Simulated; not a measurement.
# Timings for Na3LaO3: PBE, HSE06 and more

The system is a crystal of composition Na3LaO3. A run at the HSE06 level (7 atoms, 4×4×4 k mesh) needed 10 min, on 1 thread of an Intel Xeon at 2.7 GHz.

Cell: 7 atoms, space group Pm-3m, edges of 4.897 Å, angles of 90°, 16.78 Å³ per atom. Single points with forces and stress, run with an electronic-structure code. Settings: no spin polarisation. Hardware for each run: 1 thread of an Intel Xeon at 2.7 GHz.
- PBE (plane waves to 420 eV with PAW; 4×4×4 mesh): 2.5 s; gap 1.02 eV, pressure 0.0 GPa
- r²SCAN (plane waves to 500 eV with PAW; 6×6×6 mesh): 8.5 s; gap 1.39 eV, pressure −1.5 GPa
- HSE06 (plane waves to 420 eV with PAW; 4×4×4 mesh; also bands on a path, DOS and populations): 10 min; gap 2.35 eV, pressure −1.9 GPa

No ratio to PBE is drawn for r²SCAN or HSE06, since the runs differ in settings. From PBE to HSE06 the gap goes from 1.02 to 2.35 eV.

The HSE06 run was launched with `dft run input.yaml --threads 1 --pin off --max-ram 2560MiB --backend cpu --events-out ev --progress --plain --runs-dir out`.

Times are wall-clock times, each measured once on a host shared with other jobs, which makes it rough. The program was a development build of December 2026, and later builds may differ in speed. Gaps are read on the k mesh, which can miss the band edges. Results belong to these settings; their convergence is not shown here.
